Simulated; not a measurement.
# C5H8NOS at 2 levels of theory: results, times and hardware

C5H8NOS (SMILES OCC[n+]1ccsc1) has 16 atoms, and is taken here with a charge of +1 and with spin multiplicity 3, which need not be its ground state. A run at the PBE0/def2-SVPD level (234 basis functions) took 19 s, on 4 threads of an Arm Neoverse V1. Every run below took under a minute.

Neighbour distances include: C–S 1.70 to 1.73 Å, C–O 1.41 Å, C–N 1.34 to 1.48 Å, C–C 1.37 to 1.52 Å. Single point, computed with an electronic-structure code. Settings: def2-SVPD (234 functions); unrestricted. PBE0 took 19 s on 4 threads of an Arm Neoverse V1. Result: energy −722.27799 hartree.

Another geometry was used too. Neighbour distances include: C–S 1.69 to 1.72 Å, C–O 1.41 Å, C–N 1.32 to 1.45 Å, C–C 1.35 to 1.54 Å. Single point, computed with an electronic-structure code. Settings: def2-SVP (156 functions); unrestricted; no search from other starts. r²SCAN-D4 took 5.4 s on 4 threads of an Arm Neoverse V1. Result: energy −722.55068 hartree.

The PBE0/def2-SVPD run was launched with `dft run input.yaml --threads 4 --pin off --max-ram 7830MiB --events-out events.jsonl --progress --plain --runs-dir runs`.

Times are wall-clock times, each measured once on a host shared with other jobs, which makes it rough. The times of the program are those of a development build of December 2026. Unless noted, its times include a search for a lower state from other starts. The results hold for the settings shown, and need not be converged.
